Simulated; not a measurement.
# Timings for C18H23ClN2Si: PBE, RPA@PBE and more

C18H23ClN2Si (SMILES C[Si](C)(Cl)CCCCc1ccc(N=Nc2ccccc2)cc1) has 45 atoms, and is taken here as neutral and with spin multiplicity 1. A run at the RPA@PBE/def2-SVP level (431 basis functions) finished in 8.0 s, on one NVIDIA H100 GPU and 2 threads of an AMD EPYC 7R13 (Zen 3), building on an earlier run.

Neighbour distances include: Si–Cl 2.12 Å, Si–C 1.88 to 1.89 Å, N–N 1.27 Å, C–N 1.41 Å. Single points, run with an electronic-structure code. Settings: no search from other starts. Hardware for each run: one NVIDIA H100 GPU and 2 threads of an AMD EPYC 7R13 (Zen 3).

| Method | Basis | Energy (hartree) | Correlation energy (hartree) | HOMO–LUMO gap (eV) | Dipole (D) | Wall time | Notes |
| --- | --- | --- | --- | --- | --- | --- | --- |
| LDA | def2-TZVP (832 functions) | −1549.33272 | – | 1.83 | – | 6.5 s | density fitting; started from an earlier run |
| PBE-D4 | def2-TZVP (832 functions) | −1557.99395 | – | 1.91 | – | 4.1 s | density fitting; started from an earlier run |
| r²SCAN-D4 | def2-TZVP (832 functions) | −1558.82091 | – | 2.26 | 3.12 | 6.0 s | density fitting; started from an earlier run; also forces |
| HF | STO-3G (141 functions) | −1534.42244 | – | 10.72 | – | 1.8 s |  |
| PBE0-D4 | def2-TZVP (832 functions) | −1558.13170 | – | 4.07 | – | 4.0 s | density fitting; started from an earlier run |
| ωB97X-V | def2-TZVP (832 functions) | −1558.99360 | – | 7.97 | – | 9.0 s | density fitting; started from an earlier run |
| MP2 | def2-SVP (431 functions) | −1554.53786 | −2.97127 | – | – | 4.4 s | 30 frozen orbitals; started from an earlier run |
| RPA@PBE | def2-SVP (431 functions) | −1556.12295 | −4.71842 | – | – | 8.0 s | 30 frozen orbitals; started from an earlier run |

No ratio to PBE-D4/def2-TZVP is drawn for the higher levels, because of different settings or a start from an earlier run.

The RPA@PBE/def2-SVP run was launched with `dft run in.yaml --threads 2 --pin off --events-out ev --progress --plain --max-ram 31744MiB --backend cuda --devices 0, --max-vram 18GiB`.

Each time is the wall time of a single run on a host shared with other jobs, which makes it rough. Other jobs may have used the GPU too. The times of the program are those of a development build of December 2026. Results belong to these settings; their convergence is not shown here.
